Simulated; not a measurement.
# How long does HSE06 take for Cs2AgSbBr6?

The system is a periodic cell of composition Cs2AgSbBr6. A run at the HSE06 level (40 atoms, 1×1×1 k mesh) took 49 s, on 8 threads of an Intel Xeon Platinum 8375C (Ice Lake). Every run below took under ten minutes.

Cell: 40 atoms, space group Fm-3m, edges of 11.083 Å, angles of 90°, 34.03 Å³ per atom. Single points, run with an electronic-structure code. Each one ran with 8 threads of an Intel Xeon Platinum 8375C (Ice Lake).

| Method | Basis | k mesh | Gap (eV) | Wall time | Notes |
| --- | --- | --- | --- | --- | --- |
| PBEsol | PAW, 420 eV | 2×2×2 | 0.64 | 9.5 s | no spin polarisation |
| r²SCAN+SOC | fully relativistic PAW, 500 eV | 2×2×2 | 0.98 | 4.9 min | noncollinear spin; also fields on a grid |
| HSE06 | PAW, 420 eV | 1×1×1 | 2.45 | 49 s | no spin polarisation |

No ratio to PBEsol is drawn for r²SCAN+SOC or HSE06, since the runs differ in settings.

The HSE06 run was launched with `dft run input.yaml --threads 8 --pin off --max-ram 40960MiB --backend cpu --events-out ev --progress --plain --runs-dir out`.

Times are wall-clock times, each measured once on a shared host, where other jobs can slow it. The times of the program are those of a development build of December 2026. With spin, its times can include a search for a lower state. Gaps are read on the k mesh, which can miss the band edges. The results hold for the settings shown, and need not be converged.
